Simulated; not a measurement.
# Timings for AlSiNH6Cl: HF and r²SCAN

AlSiNH6Cl has 10 atoms, and is taken here with a charge of +1 and with spin multiplicity 1. A run at the r²SCAN-D4/def2-SVP level (98 basis functions) needed 0.88 s, on 2 threads of an Intel Xeon 6975P-C (Granite Rapids). Every run below took under ten seconds.

Neighbour distances include: Al–Cl 2.15 Å, Si–N 1.67 Å, Al–N 1.93 Å, Cl–H 1.27 Å. Single points, computed with an electronic-structure code. Each one ran with 2 threads of an Intel Xeon 6975P-C (Granite Rapids).

| Method | Basis | Energy (hartree) | HOMO–LUMO gap (eV) | Wall time | Notes |
| --- | --- | --- | --- | --- | --- |
| r²SCAN-D4 | def2-SVP (98 functions) | −1049.73895 | 3.24 | 0.88 s | no search from other starts |
| HF | STO-3G (38 functions) | −1036.26224 | – | 0.10 s |  |

No ratio is drawn from the two times, since the runs differ in settings.

The r²SCAN-D4/def2-SVP run was launched with `dft run input.yaml --threads 2 --pin off --max-ram 4350MiB --events-out events.jsonl --progress --plain --runs-dir runs`.

Each time is the wall time of a single run on a shared host, where other jobs can slow it. The program was a development build of December 2026, and later builds may differ in speed. Unless noted, its times include a search for a lower state from other starts. Results belong to these settings; their convergence is not shown here.
